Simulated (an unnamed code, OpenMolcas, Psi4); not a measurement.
# Timings for C2H5FSi: PBE, CCSD(T) and more

C2H5FSi (SMILES FC=C[SiH3]) has 9 atoms, and is taken here as neutral and with spin multiplicity 3, which need not be its ground state. A run at the CCSD(T)/cc-pVDZ level (85 basis functions) took 73 s in the unnamed code, on 1 thread of an Arm Neoverse V2.

Neighbour distances include: Si–C 1.85 Å, C–F 1.34 Å, C–C 1.32 Å, Si–H 1.49 Å. Single points, computed with the unnamed code. Settings: cc-pVDZ (85 functions); unrestricted. Each one ran with 1 thread of an Arm Neoverse V2.

| Method | Energy (hartree) | Correlation energy (hartree) | Wall time | Notes |
| --- | --- | --- | --- | --- |
| BLYP | −468.29298 | – | 9.9 s |  |
| PBE | −467.99791 | – | 9.9 s |  |
| r²SCAN | −468.24641 | – | 23 s |  |
| HF | −466.85952 | – | 3.9 s |  |
| B3LYP | −468.37948 | – | 14 s |  |
| PBE0 | −468.04603 | – | 16 s |  |
| ωB97M-V | −468.25740 | – | 1.8 min |  |
| PBE-QIDH | −467.88204 | – | 16 s | 8 frozen orbitals |
| MP2 | −467.36631 | −0.50679 | 4.2 s | 8 frozen orbitals |
| RPA@PBE | −467.68939 | −0.87722 | 17 s | 8 frozen orbitals |
| CCSD(T) | −467.43344 | −0.57392 | 73 s | 8 frozen orbitals |

No ratio to PBE is drawn for the higher levels, because of different settings or searches for a lower state. MP2 gives 88 % of the correlation energy of CCSD(T).

The geometry is the same as above. Single points, computed with OpenMolcas 26.06. Settings: cc-pVDZ (85 functions). Each run used 1 thread of an Intel Xeon Platinum 8259CL (Cascade Lake).

| Method | Energy (hartree) | Dipole (D) | Notes |
| --- | --- | --- | --- |
| PBE | −467.99791 | 0.58 | unrestricted |
| r²SCAN | −468.24643 | 0.75 | unrestricted |
| HF | −466.85952 | 1.17 | unrestricted |
| B3LYP | −468.37948 | 0.72 | unrestricted |
| CCSD(T) | −467.43343 | – | 8 frozen orbitals; restricted open-shell |

The geometry is the same as above. Single points with forces, run with Psi4 1.11. Settings: cc-pVDZ (85 functions); unrestricted. Hardware for each run: 1 thread of an Intel Xeon Platinum 8559C (Emerald Rapids).

| Method | Energy (hartree) | Dipole (D) |
| --- | --- | --- |
| PBE | −467.99791 | 0.58 |
| TPSS | −468.41450 | 0.57 |
| PBE0 | −468.04603 | 0.77 |

The CCSD(T) (unnamed code) run was launched with `dft run job.yaml --threads 1 --pin off --max-ram 3480MiB --events-out events.jsonl --progress --plain --runs-dir runs`.

Each time is the wall time of a single run on a shared host, where other jobs can slow it. The unnamed code was a development build of December 2026, and later builds may differ in speed. Unless noted, its times include a search for a lower state from other starts. The results hold for the settings shown, and need not be converged.
